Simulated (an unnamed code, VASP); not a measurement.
Timings for ZrBSiO4: PBE, HSE06 and more

The system is a crystal of composition ZrBSiO4. A run at the HSE06 level (7 atoms, 3×3×3 k mesh) needed 17 min in VASP, with 1 MPI rank on an Intel Xeon.

Cell: 7 atoms, space group I-4, edges of 4.513, 4.513 and 4.731 Å, angles of 61.5°, 61.5° and 90°, 10.16 Å³ per atom. Single points with forces and stress, computed with VASP 6.6.1. Settings: no spin polarisation.

Method  Basis                          k mesh  Gap (eV)  Pressure (GPa)  Largest force (eV/Å)  Wall time  Hardware                                                 Notes
PBE     PAW (B, O, Si, Zr_sv), 600 eV  5×5×5   none      14.4            1.705                 87 s       1 MPI rank, Intel Xeon Platinum 8481C (Sapphire Rapids)  also fields on a grid
RPBE    PAW (B, O, Si, Zr_sv), 600 eV  5×5×5   none      18.4            1.686                 1.9 min    1 MPI rank, Intel Xeon Platinum 8481C (Sapphire Rapids)  also fields on a grid
HSE06   PAW (B, O, Si, Zr_sv), 520 eV  3×3×3   none      8.9             2.197                 17 min     1 MPI rank, Intel Xeon

No ratio to PBE is drawn for HSE06, since the runs differ in hardware and settings. The forces show that the atoms are well away from equilibrium. The time of HSE06 includes a first step with PBE, which took 12 s. A busy host probably lengthened the run of RPBE.

Starting cell: 7 atoms, space group I-4, edges of 4.557, 4.557 and 4.777 Å, angles of 61.5°, 61.5° and 90°, 10.46 Å³ per atom. Relaxation of cell and atoms, run with the unnamed code. Settings: plane waves to 500 eV with PAW; a 5×5×5 k mesh; no spin polarisation; r²SCAN. Result: relaxed volume 17.06 Å³/atom, no gap.

Each step of the HSE06 run was launched with:
    mpirun -np 1 vasp_std > vasp.out

Each time is the wall time of a single run on a host shared with other jobs, which makes it rough. The 3×3×3 mesh is coarse, and a denser one would cost more. The results hold for the settings shown, and need not be converged.
